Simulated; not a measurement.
# Si2NH4Br: results and run times by method

Si2NH4Br has 8 atoms, and is taken here as neutral and with spin multiplicity 1. A run at the r²SCAN-D4/def2-SVP level (102 basis functions) needed 6.1 s, on 2 threads of an Intel Xeon at 2.5 GHz (Skylake/Cascade Lake). Every run below took under ten seconds.

Neighbour distances include: Si–Si 2.38 Å, Si–N 1.78 Å, Br–H 1.61 Å, Si–H 1.51 Å. No bond of normal length joins HBr and Si2NH3, which come within 1.42 Å. Single points, computed with an electronic-structure code. Each one ran with 2 threads of an Intel Xeon at 2.5 GHz (Skylake/Cascade Lake).
- r²SCAN-D4 (def2-SVP, 102 functions; no search from other starts): 6.1 s; energy −3209.55174 hartree
- HF (STO-3G, 45 functions): 1.6 s; energy −3171.77336 hartree

No cost ratio is given, since the runs differ in settings.

The r²SCAN-D4/def2-SVP run was launched with `dft run input.yaml --threads 2 --pin off --max-ram 4350MiB --events-out events.jsonl --progress --plain --runs-dir runs`.

Each time is the wall time of a single run on a shared host, where other jobs can slow it. The times of the program are those of a development build of December 2026. Unless noted, its times include a search for a lower state from other starts. The results hold for the settings shown, and need not be converged.
